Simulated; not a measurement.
# C2H5BLi: results and run times by method

C2H5BLi has 9 atoms, and is taken here with a charge of −1 and with spin multiplicity 1. A run at the r²SCAN-D4/def2-SVPD level (112 basis functions) finished in 0.91 s, on 2 threads of an Intel Xeon 6975P-C (Granite Rapids). Every run below took under ten seconds.

Neighbour distances include: C–C 1.32 Å, B–C 1.57 to 1.59 Å, Li–C 2.22 Å, Li–B 2.52 Å. Single points, computed with an electronic-structure code. Each run used 2 threads of an Intel Xeon 6975P-C (Granite Rapids).

| Method | Basis | Energy (hartree) | Wall time | Notes |
| --- | --- | --- | --- | --- |
| r²SCAN-D4 | def2-SVPD (112 functions) | −111.38199 | 0.91 s | no search from other starts |
| HF | STO-3G (25 functions) | −109.24957 | 0.08 s |  |

No cost ratio is given, since the runs differ in settings.

The r²SCAN-D4/def2-SVPD run was launched with `dft run input.yaml --threads 2 --pin off --max-ram 4350MiB --events-out events.jsonl --progress --plain --runs-dir runs`.

Each time is the wall time of a single run on a host shared with other jobs, which makes it rough. The program was a development build of December 2026, and later builds may differ in speed. Unless noted, its times include a search for a lower state from other starts. Results belong to these settings; their convergence is not shown here.
